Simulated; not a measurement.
The cost of calculations on Li3Ga

The system is a crystal of composition Li3Ga. A run at the r²SCAN level (4 atoms, 12×12×12 k mesh) needed 47 s, on 1 thread of an Intel Xeon 6975P-C (Granite Rapids). Every run below took under a minute.

Cell: 4 atoms, space group Fm-3m, edges of 4.492 Å, angles of 60°, 16.03 Å³ per atom. Single points with forces, stress, bands on a path, DOS, Bader charges and populations, computed with an electronic-structure code. Settings: a 12×12×12 k mesh; no spin polarisation. Each one ran with 1 thread of an Intel Xeon 6975P-C (Granite Rapids).

Method  Basis        Gap (eV)  Pressure (GPa)  Wall time  Notes
LDA     PAW, 420 eV  none      −2.5            30 s
PBE     PAW, 420 eV  none      0.0             33 s       also fields on a grid
r²SCAN  PAW, 500 eV  none      −0.2            47 s

No ratio to PBE is drawn for r²SCAN, since the runs differ in settings.

The r²SCAN run was launched with:
    dft run input.yaml --threads 1 --pin off --max-ram 2560MiB --backend cpu --events-out ev --progress --plain --runs-dir out

Times are wall-clock times, each measured once on a host shared with other jobs, which makes it rough. The times of the program are those of a development build of December 2026. The results hold for the settings shown, and need not be converged.
